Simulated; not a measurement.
# The cost of calculations on GaAlSi2H3Cl

GaAlSi2H3Cl has 8 atoms, and is taken here as neutral and with spin multiplicity 1. A run at the r²SCAN-D4/def2-SVP level (119 basis functions) finished in 3.9 s, on 2 threads of an Intel Xeon Platinum 8259CL (Cascade Lake).

Neighbour distances include: Ga–Cl 2.49 Å, Al–Cl 2.12 Å, Si–Si 2.28 Å, Al–Si 2.49 to 2.52 Å. No bond of normal length joins GaAlSi2HCl, H and H, which come within 2.09 Å. Single points, run with an electronic-structure code. Each run used 2 threads of an Intel Xeon Platinum 8259CL (Cascade Lake).

| Method | Basis | Energy (hartree) | HOMO–LUMO gap (eV) | Wall time | Notes |
| --- | --- | --- | --- | --- | --- |
| r²SCAN-D4 | def2-SVP (119 functions) | −3207.41781 | 1.07 | 3.9 s | no search from other starts |
| HF | STO-3G (57 functions) | −3167.12447 | – | 3.3 s |  |

No cost ratio is given, since the runs differ in settings.

The r²SCAN-D4/def2-SVP run was launched with `dft run input.yaml --threads 2 --pin off --max-ram 4350MiB --events-out events.jsonl --progress --plain --runs-dir runs`.

Times are wall-clock times, each measured once on a shared host, where other jobs can slow it. The program was a development build of December 2026, and later builds may differ in speed. Unless noted, its times include a search for a lower state from other starts. The results hold for the settings shown, and need not be converged.
